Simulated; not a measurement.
# The cost of calculations on C2H3GaS2

C2H3GaS2 (SMILES C1=C[S][GaH][S]1) has 8 atoms, and is taken here as neutral and with spin multiplicity 1. A run at the CCSD(T)/def2-SVP level (111 basis functions) finished in 19 s, on 2 threads of an Intel Xeon at 2.5 GHz (Skylake/Cascade Lake).

Neighbour distances include: Ga–S 2.22 Å, C–S 1.76 Å, C–C 1.35 Å, Ga–H 1.55 Å. Single points, computed with an electronic-structure code. Each run used 2 threads of an Intel Xeon at 2.5 GHz (Skylake/Cascade Lake).
- PBE0 (def2-TZVPD, 247 functions; also forces): 27 s; energy −2798.74309 hartree, HOMO–LUMO gap 5.15 eV, dipole 0.19 D
- MP2 (def2-TZVPP, 236 functions; 21 frozen orbitals): 19 s; energy −2796.78101 hartree, correlation energy −0.88563 hartree
- CCSD(T) (def2-SVP, 111 functions; 21 frozen orbitals): 19 s; energy −2796.07324 hartree, correlation energy −0.78966 hartree

No ratio to PBE0/def2-TZVPD is drawn for MP2/def2-TZVPP or CCSD(T)/def2-SVP, since the runs differ in settings.

Another geometry was used too. Neighbour distances include: Ga–S 2.24 Å, C–S 1.77 Å, C–C 1.33 Å, Ga–H 1.57 Å. Single point, run with an electronic-structure code. Settings: def2-SVP (111 functions); no search from other starts. r²SCAN-D4 took 5.1 s on 2 threads of an Intel Xeon at 2.5 GHz (Skylake/Cascade Lake). Result: energy −2798.65542 hartree.

The CCSD(T)/def2-SVP run was launched with `dft run input.yaml --threads 2 --pin off --max-ram 4350MiB --events-out events.jsonl --progress --plain --runs-dir runs`.

Each time is the wall time of a single run on a shared host, where other jobs can slow it. The program was a development build of December 2026, and later builds may differ in speed. Unless noted, its times include a search for a lower state from other starts. Results belong to these settings; their convergence is not shown here.
